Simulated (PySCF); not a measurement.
# C5H7F3Si at 2 levels of theory: results, times and hardware

C5H7F3Si (SMILES FC(F)=C(F)C1CC[SiH2]1) has 16 atoms, and is taken here as neutral and with spin multiplicity 1. An NMR calculation at the PBE0/pcSseg-1 level (195 basis functions) finished in 56 s in PySCF, on 1 thread of an Arm Neoverse N1. Every run below took under a minute.

Neighbour distances include: Si–C 1.91 to 1.94 Å, C–F 1.33 to 1.35 Å, C–C 1.33 to 1.55 Å, Si–H 1.46 Å. NMR calculations with field gradients, run with PySCF 2.14.0 (with in-house routines). Settings: density fitting.

| Method | Basis | Mean C shielding (ppm) | Mean H shielding (ppm) | HOMO–LUMO gap (eV) | Wall time | Hardware | Notes |
| --- | --- | --- | --- | --- | --- | --- | --- |
| KT3 | cc-pVDZ (165 functions) | 127.5 | 28.81 | 4.64 | 41 s | 1 thread, Arm Neoverse V1 | also a triplet excitation |
| PBE0 | pcSseg-1 (195 functions) | 114.4 | 28.72 | 6.67 | 56 s | 1 thread, Arm Neoverse N1 |  |

No ratio is drawn from the two times, since the runs differ in hardware and settings.

Each time is the wall time of a single run on a shared host, where other jobs can slow it. Results belong to these settings; their convergence is not shown here.
